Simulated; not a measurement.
# How long does r²SCAN take for CH4AlPSi?

CH4AlPSi has 8 atoms, and is taken here as neutral and with spin multiplicity 1. A run at the r²SCAN-D4/def2-SVP level (88 basis functions) needed 1.6 s, on 1 thread of an Intel Xeon 6975P-C (Granite Rapids). Every run below took under ten seconds.

Neighbour distances include: Si–P 2.26 Å, Al–Si 2.54 Å, C–P 1.70 Å, Al–C 2.02 Å. Single points, run with an electronic-structure code. Hardware for each run: 1 thread of an Intel Xeon 6975P-C (Granite Rapids).

| Method | Basis | Energy (hartree) | Wall time | Notes |
| --- | --- | --- | --- | --- |
| r²SCAN-D4 | def2-SVP (88 functions) | −913.28018 | 1.6 s | no search from other starts |
| HF | STO-3G (36 functions) | −901.14182 | 0.16 s |  |

No cost ratio is given, since the runs differ in settings.

The r²SCAN-D4/def2-SVP run was launched with `dft run input.yaml --threads 1 --pin off --max-ram 2610MiB --events-out events.jsonl --progress --plain --runs-dir runs`.

Each time is the wall time of a single run on a shared host, where other jobs can slow it. The program was a development build of December 2026, and later builds may differ in speed. Unless noted, its times include a search for a lower state from other starts. Results belong to these settings; their convergence is not shown here.
